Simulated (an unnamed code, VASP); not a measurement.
The cost of calculations on TiRhO3

The system is a crystal of composition TiRhO3. A run at the r²SCAN level (5 atoms, 9×9×9 k mesh) needed 3.2 min in VASP, with 1 MPI rank on an Intel Xeon (Emerald Rapids).

Starting cell: 5 atoms, space group Pm-3m, edges of 3.865 Å, angles of 90°, 11.55 Å³ per atom. Relaxations of cell and atoms, computed with VASP 6.6.1. Settings: plane waves to 600 eV with PAW (O, Rh_pv, Ti_sv); no spin polarisation. Hardware for each run: 1 MPI rank on an Intel Xeon Platinum 8488C (Sapphire Rapids).

Method  k mesh  Relaxed volume (Å³/atom)  Gap (eV)  Wall time
PBE     5×5×5   11.45                     none      78 s
PBE     7×7×7   11.44                     none      73 s
revPBE  5×5×5   11.66                     none      70 s

No ratio to PBE (5×5×5 mesh) is drawn for PBE (7×7×7 mesh) or revPBE, because of different settings or possibly different numbers of steps.

The starting cell is the same as at the start above. Relaxation of cell and atoms, run with the unnamed code. Further output: fields on a grid. Settings: plane waves to 420 eV with PAW; a 5×5×5 k mesh; no spin polarisation; RPBE. Result: relaxed volume 11.74 Å³/atom, no gap.

Another cell: 5 atoms, space group Pm-3m, edges of 3.565 Å, angles of 90°, 9.06 Å³ per atom. Single point, computed with VASP 6.6.1. Settings: plane waves to 660 eV with PAW (O, Rh_pv, Ti_sv); a 9×9×9 k mesh; no spin polarisation. r²SCAN took 3.2 min with 1 MPI rank on an Intel Xeon (Emerald Rapids). Result: no gap, pressure 66.3 GPa.

The time of r²SCAN includes a first step with PBE, which took 48 s.

Each step of the r²SCAN run was launched with:
    mpirun -np 1 vasp_std > vasp.out

Each time is the wall time of a single run on a shared host, where other jobs can slow it. The unnamed code was a development build of December 2026. Results belong to these settings; their convergence is not shown here.
